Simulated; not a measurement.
# Timings for CHInP: HF and r²SCAN

CHInP (SMILES C#[P+][In]) has 4 atoms, and is taken here with a charge of +1 and with spin multiplicity 1. A run at the r²SCAN-D4/def2-SVP level (63 basis functions) needed 1.9 s, on 1 thread of an Arm Neoverse V1. Every run below took under ten seconds.

Neighbour distances: In–P 3.03 Å, C–P 1.55 Å, C–H 1.06 Å. Single points, run with an electronic-structure code. Hardware for each run: 1 thread of an Arm Neoverse V1.

| Method | Basis | Energy (hartree) | Wall time | Notes |
| --- | --- | --- | --- | --- |
| r²SCAN-D4 | def2-SVP (63 functions) | −569.78321 | 1.9 s | no search from other starts; core potential |
| HF | STO-3G (42 functions) | −6057.53550 | 0.81 s |  |

No ratio is drawn from the two times, since the runs differ in settings.

The r²SCAN-D4/def2-SVP run was launched with `dft run input.yaml --threads 1 --pin off --max-ram 2610MiB --events-out events.jsonl --progress --plain --runs-dir runs`.

Times are wall-clock times, each measured once on a host shared with other jobs, which makes it rough. The program was a development build of December 2026, and later builds may differ in speed. Unless noted, its times include a search for a lower state from other starts. The results hold for the settings shown, and need not be converged.
